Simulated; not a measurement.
# ZrMo2O8 at 2 levels of theory: results, times and hardware

The system is a periodic cell of composition ZrMo2O8. A run at the r²SCAN level (22 atoms, 4×4×3 k mesh) needed 82 s, on 1 thread of an Intel Xeon Platinum 8488C (Sapphire Rapids). Every run below took under five minutes.

Cell: 22 atoms, space group C2/c, edges of 7.081, 7.081 and 7.615 Å, angles of 116.1°, 116.1° and 69.5°, 13.72 Å³ per atom. Single points with forces, stress, populations and field gradients, computed with an electronic-structure code. Settings: a 4×4×3 k mesh; no spin polarisation. Each one ran with 1 thread of an Intel Xeon Platinum 8488C (Sapphire Rapids).

| Method | Basis | Gap (eV) | Pressure (GPa) | Largest force (eV/Å) | Wall time | Notes |
| --- | --- | --- | --- | --- | --- | --- |
| PBE | PAW, 420 eV | 2.74 | −5.2 | 1.119 | 45 s |  |
| r²SCAN | PAW, 500 eV | 3.07 | −9.6 | 1.729 | 82 s | also fields on a grid |

No ratio is drawn from the two times, since the runs differ in settings. The forces show that the atoms are well away from equilibrium.

The r²SCAN run was launched with `dft run input.yaml --threads 1 --pin off --max-ram 2560MiB --backend cpu --events-out ev --progress --plain --runs-dir out`.

Each time is the wall time of a single run on a host shared with other jobs, which makes it rough. The times of the program are those of a development build of December 2026. Gaps are read on the k mesh, which can miss the band edges. The results hold for the settings shown, and need not be converged.
